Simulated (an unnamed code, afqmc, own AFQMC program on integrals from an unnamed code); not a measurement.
The cost of calculations on CH3Cr

CH3Cr has 5 atoms, and is taken here with a charge of +1 and with spin multiplicity 5, which need not be its ground state. A run at the CCSDT(Q)/def2-SVP level (60 basis functions) finished in 2.8 min in the unnamed code, on 1 thread of an Arm Neoverse V1.

Neighbour distances: Cr–C 2.05 Å, C–H 1.10 Å. Single points, run with the unnamed code. Settings: unrestricted.

Method    Basis                       Energy (hartree)  Correlation energy (hartree)  Wall time  Hardware                                           Notes
BLYP      def2-SVP (60 functions)     −1083.90533       –                             11 s       1 thread, Arm Neoverse V1
PBE       def2-SVP (60 functions)     −1083.60086       –                             11 s       1 thread, Arm Neoverse V1
r²SCAN    def2-SVP (60 functions)     −1083.85106       –                             28 s       1 thread, Arm Neoverse V1
HF        def2-SVP (60 functions)     −1082.51026       –                             7.0 s      1 thread, Arm Neoverse V1
B3LYP     def2-SVP (60 functions)     −1083.91946       –                             4.0 s      1 thread, Arm Neoverse V1
HSE06     def2-SVP (60 functions)     −1083.62971       –                             3.9 s      1 thread, Arm Neoverse V1
PBE0      def2-SVP (60 functions)     −1083.63921       –                             3.7 s      1 thread, Arm Neoverse V1
B2PLYP    def2-SVP (60 functions)     −1083.56525       –                             7.0 s      1 thread, Arm Neoverse V1                          10 frozen orbitals
RPA@PBE   def2-SVP (60 functions)     −1082.87979       −0.40648                      11 s       1 thread, Arm Neoverse V1                          10 frozen orbitals
BCCD      def2-SVP (60 functions)     −1082.74465       −0.23438                      43 s       1 thread, Arm Neoverse V1                          10 frozen orbitals
CCSD(T)   def2-SVP (60 functions)     −1082.75275       −0.24249                      42 s       1 thread, Arm Neoverse V1                          10 frozen orbitals
CCSD(T)   def2-TZVPP (137 functions)  −1083.00583       −0.31033                      14 s       1 × NVIDIA H100 + 1 thread, AMD EPYC 7R13 (Zen 3)  10 frozen orbitals
CCSDT(Q)  def2-SVP (60 functions)     −1082.75541       −0.24514                      2.8 min    1 thread, Arm Neoverse V1                          10 frozen orbitals

No ratio to PBE/def2-SVP is drawn for the higher levels, because of different hardware or settings or searches for a lower state. ⟨S²⟩ of the unrestricted determinant reaches 6.61, against 6.00 for a pure spin state. CCSDT(Q)/def2-SVP lies 2.66 millihartree below CCSD(T)/def2-SVP. The T1 diagnostic reaches 0.072, so coupled cluster is less dependable here than usual.

The geometry is the same as above. Single point, run with afqmc (an in-house AFQMC program). Settings: def2-SVP (60 functions); unrestricted; 12 correlated electrons; integrals made beforehand. AFQMC/HF (phaseless, with the HF trial state; statistical error 0.86 millihartree) result: energy −1082.75259 hartree.

The CCSDT(Q)/def2-SVP run was launched with:
    dft run in.yaml --threads 1 --pin off --events-out ev --progress --plain --max-ram 2393MiB

Each time is the wall time of a single run on a shared host, where other jobs can slow it. Other jobs may have used the GPU too. The unnamed code was a development build of December 2026, and later builds may differ in speed. Unless noted, its times include a search for a lower state from other starts. Results belong to these settings; their convergence is not shown here.
